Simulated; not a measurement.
# Timings for GeN2H5Cl: HF and r²SCAN

GeN2H5Cl (SMILES N.[NH2+]=[Ge-][Cl]) has 9 atoms, and is taken here as neutral and with spin multiplicity 1. A run at the r²SCAN-D4/def2-SVP level (103 basis functions) finished in 1.9 s, on 2 threads of an Arm Neoverse V1. Every run below took under ten seconds.

Neighbour distances: Ge–Cl 2.21 Å, Ge–N 1.83 Å, N–H 1.01 Å. No bond of normal length joins GeNH2Cl and NH3, which come within 2.56 Å. Single points, computed with an electronic-structure code. Each run used 2 threads of an Arm Neoverse V1.

| Method | Basis | Energy (hartree) | Wall time | Notes |
| --- | --- | --- | --- | --- |
| r²SCAN-D4 | def2-SVP (103 functions) | −2649.20269 | 1.9 s | no search from other starts |
| HF | STO-3G (42 functions) | −2616.77458 | 0.22 s |  |

No cost ratio is given, since the runs differ in settings.

The r²SCAN-D4/def2-SVP run was launched with `dft run input.yaml --threads 2 --pin off --max-ram 4350MiB --events-out events.jsonl --progress --plain --runs-dir runs`.

Times are wall-clock times, each measured once on a shared host, where other jobs can slow it. The times of the program are those of a development build of December 2026. Unless noted, its times include a search for a lower state from other starts. Results belong to these settings; their convergence is not shown here.
